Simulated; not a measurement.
# What PBE and PBE0 cost for C10H24HfN4

C10H24HfN4 has 39 atoms, and is taken here with a charge of −1 and with spin multiplicity 2. A run at the PBE0-D4/def2-TZVP level (618 basis functions) needed 12 s, on one NVIDIA H100 GPU and 2 threads of an AMD EPYC 7R13 (Zen 3). Every run below took under a minute.

Neighbour distances include: Hf–N 2.25 to 2.31 Å, Hf–C 2.25 to 2.72 Å, C–N 1.33 to 1.44 Å, C–C 1.51 Å. Single points, run with an electronic-structure code. Settings: def2-TZVP (618 functions); unrestricted; no search from other starts; density fitting; core potential. Hardware for each run: one NVIDIA H100 GPU and 2 threads of an AMD EPYC 7R13 (Zen 3).
- PBE-D4 (started from an earlier run): 9.6 s; energy −662.08959 hartree
- PBE0-D4: 12 s; energy −662.11061 hartree
- ωB97M-V (started from an earlier run): 20 s; energy −662.44927 hartree

No ratio to PBE-D4 is drawn for PBE0-D4 or ωB97M-V, because of different settings or a start from an earlier run. The highest filled level lies above zero in at least one run, where the extra charge is then held only by the finite basis.

The PBE0-D4 run was launched with `dft run in.yaml --threads 2 --pin off --events-out ev --progress --plain --max-ram 20480MiB --backend cuda --devices 0, --max-vram 18GiB`.

Times are wall-clock times, each measured once on a shared host, where other jobs can slow it. Other jobs may have used the GPU too. The program was a development build of December 2026, and later builds may differ in speed. Results belong to these settings; their convergence is not shown here.
